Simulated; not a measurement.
# Timings for C2H7AlBBr: RPBE and HSE06

C2H7AlBBr has 12 atoms, and is taken here as neutral and with spin multiplicity 3, which need not be its ground state. A run at the HSE06-D3(BJ)-ATM/def2-mTZVPP level (150 basis functions) needed 12 s, on 4 threads of an Arm Neoverse V1.

Neighbour distances include: C–Br 1.97 Å, Al–C 2.12 Å, Al–B 2.21 Å, C–C 1.49 Å. Single points with forces, computed with an electronic-structure code. Each run used 4 threads of an Arm Neoverse V1.

| Method | Basis | Energy (hartree) | Dipole (D) | Wall time | Notes |
| --- | --- | --- | --- | --- | --- |
| RPBE | def2-SVPD (181 functions) | −2921.08116 | 1.75 | 22 s | unrestricted |
| HSE06-D3(BJ)-ATM | def2-mTZVPP (150 functions) | −2921.16187 | 2.04 | 12 s | restricted open-shell; density fitting |

No cost ratio is given, since the runs differ in settings.

The HSE06-D3(BJ)-ATM/def2-mTZVPP run was launched with `dft run in.yaml --threads 4 --pin off --events-out ev --progress --plain --max-ram 10444MiB`.

Each time is the wall time of a single run on a shared host, where other jobs can slow it. The program was a development build of December 2026, and later builds may differ in speed. Unless noted, its times include a search for a lower state from other starts. The results hold for the settings shown, and need not be converged.
